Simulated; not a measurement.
# C4H6Si: results and run times by method

C4H6Si (SMILES C#CC(=C)[SiH3]) has 11 atoms, and is taken here as neutral and with spin multiplicity 1. A run at the CCSD(T)/def2-TZVPP level (250 basis functions) finished in 32 s, on 4 threads of an Intel Xeon 6975P-C (Granite Rapids). Every run below took under a minute.

Neighbour distances: Si–C 1.88 Å, C–C 1.20 to 1.42 Å, Si–H 1.49 Å, C–H 1.06 to 1.09 Å. Single points, computed with an electronic-structure code. Each one ran with 4 threads of an Intel Xeon 6975P-C (Granite Rapids).

| Method | Basis | Energy (hartree) | Correlation energy (hartree) | HOMO–LUMO gap (eV) | Dipole (D) | Wall time | Notes |
| --- | --- | --- | --- | --- | --- | --- | --- |
| PBE-D4 | def2-TZVPP (250 functions) | −445.13859 | – | 4.08 | 0.47 | 1.4 s | also forces |
| r²SCAN-D4 | def2-TZVPP (250 functions) | −445.37135 | – | 4.41 | 0.49 | 2.0 s | also forces |
| B3LYP-D4 | def2-TZVPP (250 functions) | −445.54100 | – | 5.62 | 0.50 | 2.5 s | also forces |
| PBE0-D4 | def2-TZVPP (250 functions) | −445.18074 | – | 6.04 | – | 1.5 s |  |
| ωB97X-V | def2-TZVPP (250 functions) | −445.39933 | – | 10.42 | – | 3.5 s |  |
| B2PLYP | def2-TZVPP (250 functions) | −445.23512 | – | – | – | 3.2 s | 9 frozen orbitals |
| MP2 | def2-QZVPP (478 functions) | −444.68614 | −0.79355 | – | – | 13 s | 9 frozen orbitals |
| CCSD(T) | def2-TZVPP (250 functions) | −444.70171 | −0.82462 | – | – | 32 s | 9 frozen orbitals |

On like hardware and at like settings, r²SCAN-D4/def2-TZVPP took about 1.5 times as long as PBE-D4/def2-TZVPP, and B3LYP-D4/def2-TZVPP about 1.8 times. No ratio to PBE-D4/def2-TZVPP is drawn for the other higher levels, since the runs differ in settings.

The CCSD(T)/def2-TZVPP run was launched with `dft run in.yaml --threads 4 --pin off --events-out ev --progress --plain --max-ram 10444MiB`.

Each time is the wall time of a single run on a host shared with other jobs, which makes it rough. The program was a development build of December 2026, and later builds may differ in speed. Unless noted, its times include a search for a lower state from other starts. The results hold for the settings shown, and need not be converged.
